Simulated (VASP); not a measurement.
Timings for HfGa: LDA and r²SCAN

The system is a crystal of composition HfGa. A run at the r²SCAN level (8 atoms, 4×4×4 k mesh) needed 3.3 min in VASP, with 1 MPI rank on an Intel Xeon (Emerald Rapids). Every run below took under ten minutes.

Cell: 8 atoms, space group P2_13, edges of 5.259 Å, angles of 90°, 18.18 Å³ per atom. Single points with forces and stress, run with VASP 6.6.1. Settings: a 4×4×4 k mesh.

Method   Basis                      Gap (eV)  Pressure (GPa)  Largest force (eV/Å)  Wall time  Hardware                                 Notes
LDA+SOC  PAW (Ga_d, Hf_pv), 500 eV  –         −0.7            0.402                 8.3 min    1 MPI rank, Intel Xeon                   noncollinear spin; also populations
r²SCAN   PAW (Ga_d, Hf_pv), 550 eV  none      5.8             0.508                 3.3 min    1 MPI rank, Intel Xeon (Emerald Rapids)  no spin polarisation

No ratio is drawn from the two times, since the runs differ in hardware and settings. The time of r²SCAN includes a first step with PBE, which took 45 s.

Each step of the r²SCAN run was launched with:
    mpirun -np 1 vasp_std > vasp.out

Each time is the wall time of a single run on a shared host, where other jobs can slow it. The results hold for the settings shown, and need not be converged.
